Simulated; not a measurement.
# The cost of calculations on Si71AsN95

The system is a supercell of composition Si71AsN95 with a charge of +2 per cell. A run at the HSE06 level (167 atoms, 1×1×1 k mesh) needed 1.9 min, on 8 threads of an AMD EPYC 9R45 (Zen 5), building on an earlier run. Every run below took under five minutes.

Cell: 167 atoms, edges of 13.273, 13.273 and 11.705 Å, angles of 90°, 90° and 120°, 10.69 Å³ per atom. Single points with forces, computed with an electronic-structure code. Settings: no spin polarisation. Each run used 8 threads of an AMD EPYC 9R45 (Zen 5).
- PBE (plane waves to 420 eV with PAW (an earlier set); 2×2×2 shifted mesh; started from an earlier run; also populations and analysis of states): 57 s; gap 2.79 eV, largest force 0.042 eV/Å
- r²SCAN (plane waves to 500 eV with PAW (an earlier set); 1×1×1 mesh): 12 s; gap 3.22 eV, largest force 0.579 eV/Å
- HSE06 (plane waves to 420 eV with PAW (an earlier set); 1×1×1 mesh; started from an earlier run; also populations and analysis of states): 1.9 min; gap 4.06 eV, largest force 0.793 eV/Å

No ratio to PBE is drawn for r²SCAN or HSE06, since the runs differ in settings.

The HSE06 run was launched with `dft run input.yaml --threads 8 --pin off --max-ram 19783MiB --backend cpu --events-out ev --progress --plain --runs-dir out`.

Each time is the wall time of a single run on a shared host, where other jobs can slow it. The times of the program are those of a development build of December 2026. Gaps lie between the cell's highest filled and lowest empty level on the k mesh. Results belong to these settings; their convergence is not shown here.
